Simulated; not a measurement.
# BH2TeO2: results and run times by method

BH2TeO2 (SMILES OB(O)[Te]) has 6 atoms, and is taken here as neutral and with spin multiplicity 2. A run at the CCSD(T)/def2-TZVPP level (171 basis functions) finished in 3.1 min, on 4 threads of an Arm Neoverse V2. Every run below took under five minutes.

Neighbour distances: B–Te 2.18 Å, B–O 1.35 to 1.36 Å, O–H 0.96 Å. Single points, run with an electronic-structure code. Settings: unrestricted; core potential. Each run used 4 threads of an Arm Neoverse V2.

| Method | Basis | Energy (hartree) | Correlation energy (hartree) | Dipole (D) | Wall time | Notes |
| --- | --- | --- | --- | --- | --- | --- |
| LDA | def2-TZVPP (171 functions) | −442.96572 | – | – | 2.6 s |  |
| BLYP-D4 | def2-TZVPP (171 functions) | −444.63285 | – | – | 4.0 s |  |
| B97M-V | def2-TZVPP (171 functions) | −444.66063 | – | – | 24 s |  |
| r²SCAN-D4 | def2-TZVPP (171 functions) | −444.72678 | – | 1.78 | 12 s | also forces |
| CAM-B3LYP-D4 | def2-TZVPP (171 functions) | −444.64832 | – | – | 8.0 s |  |
| HSE06-D4 | def2-TZVPP (171 functions) | −444.51935 | – | – | 9.0 s |  |
| PBE0-D4 | def2-TZVPP (171 functions) | −444.52934 | – | – | 6.5 s |  |
| PBE-QIDH | def2-TZVPP (171 functions) | −444.33877 | – | – | 11 s | 7 frozen orbitals |
| MP2 | def2-QZVPP (313 functions) | −444.00329 | −1.21056 | – | 27 s | 7 frozen orbitals |
| RPA@PBE | def2-TZVPP (171 functions) | −444.16756 | −1.43154 | – | 9.5 s | 7 frozen orbitals |
| CCSD(T) | def2-TZVPP (171 functions) | −443.80785 | −1.02504 | – | 3.1 min | 7 frozen orbitals |

No ratio to LDA/def2-TZVPP is drawn for the higher levels, because of different settings or searches for a lower state.

The CCSD(T)/def2-TZVPP run was launched with `dft run in.yaml --threads 4 --pin off --events-out ev --progress --plain --max-ram 10444MiB`.

Times are wall-clock times, each measured once on a shared host, where other jobs can slow it. The times of the program are those of a development build of December 2026. Unless noted, its times include a search for a lower state from other starts. Results belong to these settings; their convergence is not shown here.
